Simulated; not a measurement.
The cost of calculations on CH2Si2

CH2Si2 (SMILES C1[Si]=[Si-]1) has 5 atoms, and is taken here with a charge of −1 and with spin multiplicity 2. A run at the CCSD(T)/def2-SVPD level (84 basis functions) took 14 s, on 1 thread of an Arm Neoverse V2. Every run below took under a minute.

Neighbour distances: Si–Si 2.32 Å, Si–C 1.95 Å, C–H 1.11 Å. Single points, computed with an electronic-structure code. Settings: unrestricted. Each one ran with 1 thread of an Arm Neoverse V2.

Method   Basis                        Energy (hartree)  Correlation energy (hartree)  Wall time  Notes
PBE0     def2-TZVPD (141 functions)   −617.97028        –                             11 s       also forces
MP2      def2-TZVPPD (167 functions)  −617.21988        −0.38690                      30 s       11 frozen orbitals
CCSD(T)  def2-SVPD (84 functions)     −616.97347        −0.38187                      14 s       11 frozen orbitals

No ratio to PBE0/def2-TZVPD is drawn for MP2/def2-TZVPPD or CCSD(T)/def2-SVPD, since the runs differ in settings.

Another geometry was used too. Neighbour distances: Si–Si 2.20 Å, Si–C 1.93 to 1.94 Å, C–H 1.11 Å. Single point, computed with an electronic-structure code. Settings: def2-SVPD (84 functions); unrestricted; no search from other starts. r²SCAN-D4 took 3.6 s on 1 thread of an Arm Neoverse V2. Result: energy −617.94332 hartree.

The CCSD(T)/def2-SVPD run was launched with:
    dft run input.yaml --threads 1 --pin off --max-ram 2610MiB --events-out events.jsonl --progress --plain --runs-dir runs

Times are wall-clock times, each measured once on a host shared with other jobs, which makes it rough. The times of the program are those of a development build of December 2026. Unless noted, its times include a search for a lower state from other starts. Results belong to these settings; their convergence is not shown here.
